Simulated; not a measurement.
# Timings for NaMgH: PBE, full CI and more

NaMgH has 3 atoms, and is taken here with a charge of +1 and with spin multiplicity 2. A run at the full CI/cc-pVTZ level (82 basis functions) finished in 4.1 s, on 1 thread of an Arm Neoverse V1. Every run below took under a minute.

Neighbour distances: Na–Mg 3.02 Å, Mg–H 1.75 Å. Single points, run with an electronic-structure code.

| Method | Basis | Energy (hartree) | Correlation energy (hartree) | Wall time | Hardware | Notes |
| --- | --- | --- | --- | --- | --- | --- |
| BLYP | cc-pVTZ (82 functions) | −362.73801 | – | 3.4 s | 1 thread, Arm Neoverse V1 | unrestricted |
| PBE | cc-pVTZ (82 functions) | −362.48733 | – | 2.6 s | 1 thread, Arm Neoverse V1 | unrestricted |
| r²SCAN | cc-pVTZ (82 functions) | −362.67396 | – | 6.5 s | 1 thread, Arm Neoverse V1 | unrestricted |
| HF | cc-pVTZ (82 functions) | −361.84152 | – | 0.57 s | 1 thread, Arm Neoverse V1 | unrestricted |
| B3LYP | cc-pVTZ (82 functions) | −362.76683 | – | 3.5 s | 1 thread, Arm Neoverse V1 | unrestricted |
| HSE06 | cc-pVTZ (82 functions) | −362.51169 | – | 3.5 s | 1 thread, Arm Neoverse V1 | unrestricted |
| ωB97M-V | cc-pVTZ (82 functions) | −362.69056 | – | 15 s | 1 thread, Arm Neoverse V1 | unrestricted |
| B2PLYP | cc-pVTZ (82 functions) | −362.49726 | – | 4.7 s | 1 thread, Arm Neoverse V1 | 10 frozen orbitals; unrestricted |
| RPA@PBE | cc-pVTZ (82 functions) | −361.92564 | −0.09964 | 4.4 s | 1 thread, Arm Neoverse V1 | 10 frozen orbitals; unrestricted |
| FIC-NEVPT4(SD)(3,3) | cc-pVDZ (41 functions) | −361.86403 | – | 1.1 s | 1 thread, Arm Neoverse V1 | frozen core; restricted open-shell |
| CCSD(T) | cc-pVTZ (82 functions) | −361.88310 | −0.04154 | 1.7 s | 1 thread, Arm Neoverse V1 | 10 frozen orbitals; unrestricted |
| CCSD(T) | def2-QZVPP (151 functions) | −361.88644 | −0.04222 | 15 s | 4 threads, Arm Neoverse V2 | 10 frozen orbitals; unrestricted |
| CCSDT | cc-pVTZ (82 functions) | −361.88331 | −0.04176 | 26 s | 1 thread, Arm Neoverse V1 | 10 frozen orbitals; unrestricted |
| full CI | cc-pVTZ (82 functions) | −361.88328 | – | 4.1 s | 1 thread, Arm Neoverse V1 | 10 frozen orbitals; restricted open-shell |

No ratio to PBE/cc-pVTZ is drawn for the higher levels, because of different hardware or settings or searches for a lower state. CCSDT/cc-pVTZ lies 0.21 millihartree below CCSD(T)/cc-pVTZ.

The full CI/cc-pVTZ run was launched with `dft run in.yaml --threads 1 --pin off --events-out ev --progress --plain --max-ram 2393MiB`.

Times are wall-clock times, each measured once on a shared host, where other jobs can slow it. The program was a development build of December 2026, and later builds may differ in speed. Unless noted, its times include a search for a lower state from other starts. Results belong to these settings; their convergence is not shown here.
